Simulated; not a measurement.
# Timings for Sn2: PBE, CCSD(T) and more

Sn2 (SMILES [Sn]=[Sn]) has 2 atoms, and is taken here as neutral and with spin multiplicity 3, which need not be its ground state. A run at the CCSD(T)/def2-QZVPP level (156 basis functions) needed 2.9 min, on 2 threads of an Intel Xeon at 2.5 GHz (Skylake/Cascade Lake). Every run below took under five minutes.

Neighbour distances: Sn–Sn 2.75 Å. Single points, run with an electronic-structure code. Settings: unrestricted; core potential. Each one ran with 2 threads of an Intel Xeon at 2.5 GHz (Skylake/Cascade Lake).

| Method | Basis | Energy (hartree) | Correlation energy (hartree) | Wall time | Notes |
| --- | --- | --- | --- | --- | --- |
| LDA | def2-TZVPP | −427.92380 | – | 6.2 s |  |
| PBE-D4 | def2-TZVPP | −428.59721 | – | 13 s |  |
| r²SCAN-D4 | def2-TZVPP | −428.75365 | – | 27 s |  |
| B3LYP-D4 | def2-TZVPP | −428.74646 | – | 20 s |  |
| PBE0-D4 | def2-SVP (52 functions) | −428.59741 | – | 6.5 s |  |
| ωB97M-V | def2-TZVPP | −428.49114 | – | 47 s |  |
| B2PLYP | def2-TZVPP | −428.17737 | – | 17 s | 8 frozen orbitals |
| CCSD(T) | def2-TZVPP | −427.29727 | −0.58485 | 72 s | 8 frozen orbitals |
| CCSD(T) | def2-QZVPP (156 functions) | −427.67372 | −0.95901 | 2.9 min | 8 frozen orbitals |

No ratio to PBE-D4/def2-TZVPP is drawn for the higher levels, because of different settings or searches for a lower state.

The CCSD(T)/def2-QZVPP run was launched with `dft run input.yaml --threads 2 --pin off --max-ram 5120MiB --backend cpu --events-out ev --progress --plain --runs-dir out`.

Times are wall-clock times, each measured once on a host shared with other jobs, which makes it rough. The program was a development build of December 2026, and later builds may differ in speed. Unless noted, its times include a search for a lower state from other starts. The results hold for the settings shown, and need not be converged.
